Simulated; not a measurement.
# What PBE and CCSD(T) cost for BSiH4O

BSiH4O has 7 atoms, and is taken here with a charge of −1 and with spin multiplicity 1. A run at the CCSD(T)/def2-TZVPPD level (193 basis functions) took 22 s, on 2 threads of an Intel Xeon Platinum 8375C (Ice Lake). Every run below took under a minute.

Neighbour distances include: B–Si 1.97 Å, B–O 1.40 Å, Si–H 1.52 Å, O–H 0.96 Å. Single points, run with an electronic-structure code. Settings: def2-TZVPPD (193 functions). Each run used 2 threads of an Intel Xeon Platinum 8375C (Ice Lake).

| Method | Energy (hartree) | Correlation energy (hartree) | HOMO–LUMO gap (eV) | Wall time | Notes |
| --- | --- | --- | --- | --- | --- |
| PBE-D4 | −391.78232 | – | – | 1.6 s |  |
| r²SCAN-D4 | −391.96914 | – | – | 2.6 s |  |
| B3LYP-D4 | −392.09271 | – | – | 2.3 s |  |
| PBE0-D4 | −391.81317 | – | 3.09 | 2.0 s |  |
| ωB97M-V | −391.98347 | – | – | 5.5 s |  |
| CCSD(T) | −391.40486 | −0.54536 | – | 22 s | 7 frozen orbitals |

At the same numerical settings on the same kind of machine, r²SCAN-D4 took about 1.6 times as long as PBE-D4, ωB97M-V about 3.3 times and CCSD(T) about 13 times. The highest filled level lies above zero in at least one run, where the extra charge is then held only by the finite basis.

The CCSD(T) run was launched with `dft run in.yaml --threads 2 --pin off --events-out ev --progress --plain --max-ram 4352MiB`.

Each time is the wall time of a single run on a host shared with other jobs, which makes it rough. The times of the program are those of a development build of December 2026. Unless noted, its times include a search for a lower state from other starts. The results hold for the settings shown, and need not be converged.
